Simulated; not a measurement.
# AlNH3F3 at 2 levels of theory: results, times and hardware

AlNH3F3 has 8 atoms, and is taken here as neutral and with spin multiplicity 1. A geometry optimisation at the B3LYP-D4/6-31G* level (85 basis functions) finished in 7.3 s, on 2 threads of an AMD EPYC 9R45 (Zen 5). Every run below took under a minute.

Neighbour distances at the start: Al–F 1.64 to 1.72 Å, N–H 1.01 to 1.02 Å. No bond of normal length joins AlF3 and NH3, which come within 2.18 Å. Geometry optimisation, computed with an electronic-structure code. Settings: 6-31G* (85 functions). B3LYP-D4 took 7.3 s on 2 threads of an AMD EPYC 9R45 (Zen 5). Result: energy −598.79470 hartree, dipole 6.37 D.

Neighbour distances at the start: Al–F 1.66 to 1.68 Å, N–H 1.03 to 1.04 Å. No bond of normal length joins AlF3 and NH3, which come within 2.13 Å. Geometry optimisation, run with an electronic-structure code. Settings: def2-SVP (89 functions). PBE took 14 s on 2 threads of an Arm Neoverse V1. Result: energy −597.94182 hartree, dipole 6.35 D.

The B3LYP-D4/6-31G* run was launched with `dft run input.yaml --threads 2 --pin off --max-ram 3072MiB --backend cpu --events-out ev --progress --plain --runs-dir out`.

Each time is the wall time of a single run on a shared host, where other jobs can slow it. The program was a development build of December 2026, and later builds may differ in speed. Unless noted, its times include a search for a lower state from other starts. The results hold for the settings shown, and need not be converged.
